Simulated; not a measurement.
# The cost of calculations on Hf3Si4O16

The system is a supercell of composition Hf3Si4O16. A run at the HSE06 level (23 atoms, 1×1×1 shifted k mesh) finished in 68 s, on 8 threads of an Intel Xeon Platinum 8375C (Ice Lake), building on an earlier run. Every run below took under five minutes.

Cell: 23 atoms, edges of 6.647, 6.647 and 6.015 Å, angles of 90°, 11.55 Å³ per atom. Single points with forces, run with an electronic-structure code. Settings: a 1×1×1 shifted k mesh; spin-polarised; total moment held. Hardware for each run: 8 threads of an Intel Xeon Platinum 8375C (Ice Lake).

| Method | Basis | Gap (eV) | Largest force (eV/Å) | Net moment (μB) | Wall time | Notes |
| --- | --- | --- | --- | --- | --- | --- |
| PBE | PAW (an earlier set), 550 eV | 0.16 | 0.006 | 2.00 | 6.4 s |  |
| r²SCAN | PAW (an earlier set), 500 eV | 0.35 | 0.525 | 2.00 | 11 s |  |
| HSE06 | PAW (an earlier set), 420 eV | 1.34 | 1.024 | 2.00 | 68 s | started from an earlier run; also populations, field gradients and analysis of states |

No ratio to PBE is drawn for r²SCAN or HSE06, since the runs differ in settings. At one k point in this cell, the results of HSE06 may be off.

The HSE06 run was launched with `dft run input.yaml --threads 8 --pin off --max-ram 18841MiB --backend cpu --events-out ev --progress --plain --runs-dir out`.

Each time is the wall time of a single run on a host shared with other jobs, which makes it rough. The times of the program are those of a development build of December 2026. With spin, its times can include a search for a lower state. Gaps lie between the cell's highest filled and lowest empty level on the k mesh. The 1×1×1 mesh is coarse, and a denser one would cost more. The results hold for the settings shown, and need not be converged.
